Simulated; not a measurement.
# Timings for C4H3FO2: HF and r²SCAN

C4H3FO2 (SMILES FC1=COC=CO1) has 10 atoms, and is taken here as neutral and with spin multiplicity 1. A run at the r²SCAN-D4/def2-SVP level (113 basis functions) needed 1.8 s, on 2 threads of an Intel Xeon at 2.7 GHz.

Neighbour distances: C–F 1.33 Å, C–O 1.37 to 1.40 Å, C–C 1.32 Å, C–H 1.07 to 1.08 Å. Single points, run with an electronic-structure code. Each one ran with 2 threads of an Intel Xeon at 2.7 GHz.

| Method | Basis | Energy (hartree) | Wall time | Notes |
| --- | --- | --- | --- | --- |
| r²SCAN-D4 | def2-SVP (113 functions) | −403.92480 | 1.8 s | no search from other starts |
| HF | STO-3G (38 functions) | −397.01846 | 0.29 s |  |

No ratio is drawn from the two times, since the runs differ in settings.

The r²SCAN-D4/def2-SVP run was launched with `dft run input.yaml --threads 2 --pin off --max-ram 4350MiB --events-out events.jsonl --progress --plain --runs-dir runs`.

Each time is the wall time of a single run on a shared host, where other jobs can slow it. The program was a development build of December 2026, and later builds may differ in speed. Unless noted, its times include a search for a lower state from other starts. The results hold for the settings shown, and need not be converged.
